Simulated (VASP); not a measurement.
# What PBE and r²SCAN cost for BiSbS4

The system is a crystal of composition BiSbS4. A run at the r²SCAN level (12 atoms, 6×6×6 k mesh) needed 65 min in VASP, with 1 MPI rank on an AMD EPYC (Zen 5).

Cell: 12 atoms, space group P2/c, edges of 6.378, 6.970 and 6.806 Å, angles of 90°, 99.5° and 90°, 24.87 Å³ per atom. Single points with forces and stress, run with VASP 6.6.1. Settings: a 6×6×6 k mesh; no spin polarisation. Each one ran with 1 MPI rank on an AMD EPYC (Zen 5).

| Method | Basis | Gap (eV) | Pressure (GPa) | Largest force (eV/Å) | Wall time | Notes |
| --- | --- | --- | --- | --- | --- | --- |
| PBE | PAW (Bi_d, S, Sb), 500 eV | 0.28 | −0.1 | 0.020 | 15 min | also fields on a grid |
| r²SCAN | PAW (Bi_d, S, Sb), 550 eV | 0.43 | −1.9 | 0.208 | 65 min |  |

No cost ratio is given, since the runs differ in settings. The time of r²SCAN includes a first step with PBE, which took 18 min.

Each step of the r²SCAN run was launched with `mpirun -np 1 vasp_std > vasp.out`.

Each time is the wall time of a single run on a host shared with other jobs, which makes it rough. Gaps are read on the k mesh, which can miss the band edges. Results belong to these settings; their convergence is not shown here.
